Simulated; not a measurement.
# What HF and r²SCAN cost for C3H7AlF3N

C3H7AlF3N has 15 atoms, and is taken here as neutral and with spin multiplicity 1. A run at the r²SCAN-D4/def2-SVP level (151 basis functions) took 8.7 s, on 2 threads of an AMD EPYC (Zen 3). Every run below took under ten seconds.

Neighbour distances include: Al–F 1.95 Å, Al–N 2.03 Å, Al–C 1.97 to 2.05 Å, C–F 1.33 to 1.53 Å. Single points, run with an electronic-structure code. Each run used 2 threads of an AMD EPYC (Zen 3).
- r²SCAN-D4 (def2-SVP, 151 functions; no search from other starts): 8.7 s; energy −714.55182 hartree, HOMO–LUMO gap 6.61 eV
- HF (STO-3G, 51 functions): 1.8 s; energy −703.19498 hartree

No ratio is drawn from the two times, since the runs differ in settings.

The r²SCAN-D4/def2-SVP run was launched with `dft run input.yaml --threads 2 --pin off --max-ram 5220MiB --events-out events.jsonl --progress --plain --runs-dir runs`.

Each time is the wall time of a single run on a host shared with other jobs, which makes it rough. The program was a development build of December 2026, and later builds may differ in speed. Unless noted, its times include a search for a lower state from other starts. Results belong to these settings; their convergence is not shown here.
